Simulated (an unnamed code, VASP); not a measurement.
K at 4 levels of theory: results, times and hardware

The system is a crystal of composition K. A run at the r²SCAN0 level (2 atoms, 4×4×2 k mesh) finished in the unnamed code, on 4 threads of an Intel Xeon 6975P-C (Granite Rapids).

Starting cell: 3 atoms, space group P6/mmm, edges of 7.387, 7.387 and 4.528 Å, angles of 90°, 90° and 120°, 71.32 Å³ per atom. Relaxations of cell and atoms, computed with VASP 6.6.1. Settings: a 5×5×7 k mesh; no spin polarisation.

Method  Basis               Relaxed volume (Å³/atom)  Gap (eV)  Wall time  Hardware
PBE     PAW (K_sv), 600 eV  74.23                     none      11 min     1 MPI rank, Intel Xeon Platinum 8259CL (Cascade Lake)
RPBE    PAW (K_sv), 600 eV  81.10                     none      8.7 min    1 MPI rank, Intel Xeon Platinum 8259CL (Cascade Lake)
r²SCAN  PAW (K_sv), 550 eV  76.48                     none      19 min     1 MPI rank, Intel Xeon 6975P-C (Granite Rapids)

No ratio to PBE is drawn for r²SCAN, since the runs differ in hardware and settings. The time of r²SCAN includes a first relaxation with PBE, which took 3.1 min. A busy host probably lengthened the run of r²SCAN.

Another cell: 2 atoms, space group P6_3/mmc, edges of 4.765, 4.765 and 7.782 Å, angles of 90°, 90° and 120°, 76.52 Å³ per atom. Single points, run with the unnamed code. Settings: plane waves to 500 eV with PAW (another set); a 4×4×2 k mesh; no spin polarisation. Each run used 4 threads of an Intel Xeon 6975P-C (Granite Rapids).

Method   Gap (eV)
r²SCAN   none
r²SCAN0  none

The r²SCAN0 run was launched with:
    dft run input.yaml --threads 4 --pin off --max-ram 8192MiB --backend cpu --events-out ev --progress --plain --runs-dir out

Times are wall-clock times, each measured once on a shared host, where other jobs can slow it. The unnamed code was a development build of December 2026. Results belong to these settings; their convergence is not shown here.
